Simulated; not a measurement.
# How long does PBE0 take for C2H7InO?

C2H7InO has 11 atoms, and is taken here with a charge of −1 and with spin multiplicity 2. A run at the PBE0-D4/def2-TZVPD level (233 basis functions) finished in 11 s, on 4 threads of an Arm Neoverse V2, building on an earlier run. Every run below took under a minute.

Neighbour distances: In–O 2.04 Å, In–C 2.17 to 2.18 Å, O–H 0.98 Å, C–H 1.11 Å. Single points, computed with an electronic-structure code. Settings: def2-TZVPD (233 functions); unrestricted; no search from other starts; core potential; started from an earlier run. Hardware for each run: 4 threads of an Arm Neoverse V2.

| Method | Energy (hartree) | Wall time |
| --- | --- | --- |
| PBE-D4 | −345.67136 | 4.5 s |
| r²SCAN-D4 | −345.83613 | 16 s |
| PBE0-D4 | −345.67541 | 11 s |

No ratio to PBE-D4 is drawn for r²SCAN-D4 or PBE0-D4, because of a start from an earlier run. The highest filled level lies above zero in at least one run, where the extra charge is then held only by the finite basis.

The PBE0-D4 run was launched with `dft run in.yaml --threads 4 --pin off --events-out ev --progress --plain --max-ram 3916MiB`.

Each time is the wall time of a single run on a shared host, where other jobs can slow it. The program was a development build of December 2026, and later builds may differ in speed. Results belong to these settings; their convergence is not shown here.
